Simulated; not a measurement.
# What HF and r²SCAN cost for Si2PH2

Si2PH2 (SMILES [SiH][SiH]=[P]) has 5 atoms, and is taken here as neutral and with spin multiplicity 2. A run at the r²SCAN-D4/def2-SVP level (64 basis functions) finished in 5.7 s, on 1 thread of an Arm Neoverse V1. Every run below took under ten seconds.

Neighbour distances: Si–P 2.09 Å, Si–Si 2.27 Å, Si–H 1.48 to 1.51 Å. Single points, computed with an electronic-structure code. Settings: unrestricted. Each run used 1 thread of an Arm Neoverse V1.

| Method | Basis | Energy (hartree) | Wall time | Notes |
| --- | --- | --- | --- | --- |
| r²SCAN-D4 | def2-SVP (64 functions) | −921.04948 | 5.7 s | no search from other starts |
| HF | STO-3G (29 functions) | −909.15926 | 1.1 s |  |

No cost ratio is given, since the runs differ in settings. ⟨S²⟩ of the unrestricted determinant reaches 1.69, against 0.75 for a pure spin state.

The r²SCAN-D4/def2-SVP run was launched with `dft run input.yaml --threads 1 --pin off --max-ram 2610MiB --events-out events.jsonl --progress --plain --runs-dir runs`.

Times are wall-clock times, each measured once on a shared host, where other jobs can slow it. The program was a development build of December 2026, and later builds may differ in speed. Unless noted, its times include a search for a lower state from other starts. The results hold for the settings shown, and need not be converged.
